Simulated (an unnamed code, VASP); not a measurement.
# What HSE06 cost for In3Ga5P8

The system is a periodic cell of composition In3Ga5P8. A run at the HSE06 level (64 atoms, 1×1×1 shifted k mesh) finished in 24 s in the unnamed code, on one NVIDIA GB200 GPU and 8 threads of an Arm Neoverse V2.

Cell: 64 atoms, edges of 11.207 Å, angles of 90°, 21.99 Å³ per atom. Single point with forces, populations and analysis of states, run with the unnamed code. Settings: plane waves to 420 eV with PAW; a 1×1×1 shifted k mesh; no spin polarisation; symmetry off. HSE06 took 24 s on one NVIDIA GB200 GPU and 8 threads of an Arm Neoverse V2. Result: gap 2.56 eV, largest force 0.062 eV/Å.

The cell is the same as above. Single point with forces, stress and fields on a grid, computed with VASP 6.6.1. Settings: plane waves to 500 eV with PAW (Ga_d, In_d, P); a 1×1×1 shifted k mesh; no spin polarisation; symmetry off. PBEsol result: gap 1.63 eV, pressure 0.0 GPa, largest force 0.032 eV/Å.

The HSE06 run was launched with `dft run in.yaml --threads 8 --pin off --max-ram 118750MiB --runs-dir r --events-out ev --progress --plain --backend cuda --devices 0, --max-vram 170GiB`.

Times are wall-clock times, each measured once on a shared host, where other jobs can slow it. Other jobs may have used the GPU too. The times of the unnamed code are those of a development build of December 2026. Gaps are read on the k mesh, which can miss the band edges. Results belong to these settings; their convergence is not shown here.
